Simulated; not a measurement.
# Timings for C3H2F2N2Se: r²SCAN, CCSD(T) and more

C3H2F2N2Se (SMILES FCc1n[se]nc1F) has 10 atoms, and is taken here as neutral and with spin multiplicity 1. A run at the CCSD(T)/def2-SVP level (140 basis functions) needed 64 s, on 2 threads of an Intel Xeon at 2.7 GHz. Every run below took under five minutes.

Neighbour distances include: N–Se 1.82 to 1.83 Å, C–F 1.32 to 1.38 Å, C–N 1.29 to 1.30 Å, C–C 1.46 to 1.50 Å. Single points, computed with an electronic-structure code. Each run used 2 threads of an Intel Xeon at 2.7 GHz.
- MP2 (def2-TZVPP, 293 functions; 16 frozen orbitals): 20 s; energy −2824.14197 hartree, correlation energy −1.63516 hartree
- CCSD(T) (def2-SVP, 140 functions; 16 frozen orbitals): 64 s; energy −2823.06891 hartree, correlation energy −1.37864 hartree

No ratio is drawn from the two times, since the runs differ in settings.

Another geometry was used too. Neighbour distances include: N–Se 1.76 Å, C–F 1.32 to 1.37 Å, C–N 1.30 to 1.31 Å, C–C 1.43 to 1.50 Å. Single point, computed with an electronic-structure code. Settings: def2-SVP (140 functions); no search from other starts. r²SCAN-D4 took 2.3 s on 2 threads of an Intel Xeon at 2.7 GHz. Result: energy −2825.39639 hartree.

The CCSD(T)/def2-SVP run was launched with `dft run input.yaml --threads 2 --pin off --max-ram 5220MiB --events-out events.jsonl --progress --plain --runs-dir runs`.

Times are wall-clock times, each measured once on a shared host, where other jobs can slow it. The times of the program are those of a development build of December 2026. Unless noted, its times include a search for a lower state from other starts. The results hold for the settings shown, and need not be converged.
